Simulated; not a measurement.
How long does CCSD(T) take for GaSi2H2OCl?

GaSi2H2OCl has 7 atoms, and is taken here as neutral and with spin multiplicity 1. A run at the CCSD(T)/def2-SVP level (110 basis functions) needed 7.2 s, on 2 threads of an Intel Xeon 6975P-C (Granite Rapids). Every run below took under ten seconds.

Neighbour distances include: Ga–Cl 2.15 Å, Ga–Si 2.39 Å, Ga–O 1.88 Å, Si–Si 2.53 Å. Single points, run with an electronic-structure code. Each one ran with 2 threads of an Intel Xeon 6975P-C (Granite Rapids).

Method   Basis                       Energy (hartree)  Correlation energy (hartree)  Wall time  Notes
MP2      def2-TZVPP (233 functions)  −3037.64097       −0.85576                      8.4 s      25 frozen orbitals
CCSD(T)  def2-SVP (110 functions)    −3036.82783       −0.75149                      7.2 s      25 frozen orbitals

No ratio is drawn from the two times, since the runs differ in settings.

Another geometry was used too. Neighbour distances include: Ga–Cl 2.15 Å, Ga–Si 2.51 Å, Ga–O 2.11 Å, Si–Si 2.45 Å. Single point, computed with an electronic-structure code. Settings: def2-SVP (110 functions); no search from other starts. r²SCAN-D4 took 1.5 s on 2 threads of an Intel Xeon 6975P-C (Granite Rapids). Result: energy −3039.76584 hartree, HOMO–LUMO gap 2.68 eV.

The CCSD(T)/def2-SVP run was launched with:
    dft run input.yaml --threads 2 --pin off --max-ram 4350MiB --events-out events.jsonl --progress --plain --runs-dir runs

Times are wall-clock times, each measured once on a shared host, where other jobs can slow it. The program was a development build of December 2026, and later builds may differ in speed. Unless noted, its times include a search for a lower state from other starts. The results hold for the settings shown, and need not be converged.
